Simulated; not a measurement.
# InGeSi2H: results and run times by method

InGeSi2H has 5 atoms, and is taken here as neutral and with spin multiplicity 1. A run at the r²SCAN-D4/def2-SVP level (99 basis functions) finished in 2.2 s, on 1 thread of an Intel Xeon 6975P-C (Granite Rapids).

Neighbour distances: In–Ge 3.27 Å, In–Si 2.67 to 2.82 Å, Ge–Si 2.30 to 2.32 Å, Si–H 1.49 Å. Single points, computed with an electronic-structure code. Each one ran with 1 thread of an Intel Xeon 6975P-C (Granite Rapids).

| Method | Basis | Energy (hartree) | HOMO–LUMO gap (eV) | Wall time | Notes |
| --- | --- | --- | --- | --- | --- |
| r²SCAN-D4 | def2-SVP (99 functions) | −2846.25732 | 1.12 | 2.2 s | no search from other starts; core potential |
| HF | STO-3G (64 functions) | −8306.23533 | – | 1.9 s |  |

No cost ratio is given, since the runs differ in settings.

The r²SCAN-D4/def2-SVP run was launched with `dft run input.yaml --threads 1 --pin off --max-ram 2610MiB --events-out events.jsonl --progress --plain --runs-dir runs`.

Each time is the wall time of a single run on a shared host, where other jobs can slow it. The times of the program are those of a development build of December 2026. Unless noted, its times include a search for a lower state from other starts. The results hold for the settings shown, and need not be converged.
